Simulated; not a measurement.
The cost of calculations on CHNTe

CHNTe has 4 atoms, and is taken here as neutral and with spin multiplicity 1. A run at the CCSD(T)/def2-TZVPP level (126 basis functions) finished in 13 s, on 2 threads of an Arm Neoverse V2. Every run below took under a minute.

Neighbour distances: C–Te 1.93 Å, C–N 1.18 Å, N–H 1.00 Å. Single points, computed with an electronic-structure code. Settings: def2-TZVPP (126 functions); core potential. Hardware for each run: 2 threads of an Arm Neoverse V2.

Method     Energy (hartree)  Correlation energy (hartree)  HOMO–LUMO gap (eV)  Wall time  Notes
PBE-D4     −361.38372        –                             –                   0.75 s
r²SCAN-D4  −361.54709        –                             –                   1.9 s
B3LYP-D4   −361.58814        –                             –                   1.1 s
PBE0-D4    −361.39319        –                             5.05                1.0 s
ωB97M-V    −361.43066        –                             –                   3.5 s
CCSD(T)    −360.72002        −0.81574                      –                   13 s       6 frozen orbitals

On like hardware and at like settings, ωB97M-V took about 1.9 times as long as r²SCAN-D4, and CCSD(T) about 6.8 times.

The CCSD(T) run was launched with:
    dft run in.yaml --threads 2 --pin off --events-out ev --progress --plain --max-ram 4352MiB

Times are wall-clock times, each measured once on a shared host, where other jobs can slow it. The program was a development build of December 2026, and later builds may differ in speed. Unless noted, its times include a search for a lower state from other starts. Results belong to these settings; their convergence is not shown here.
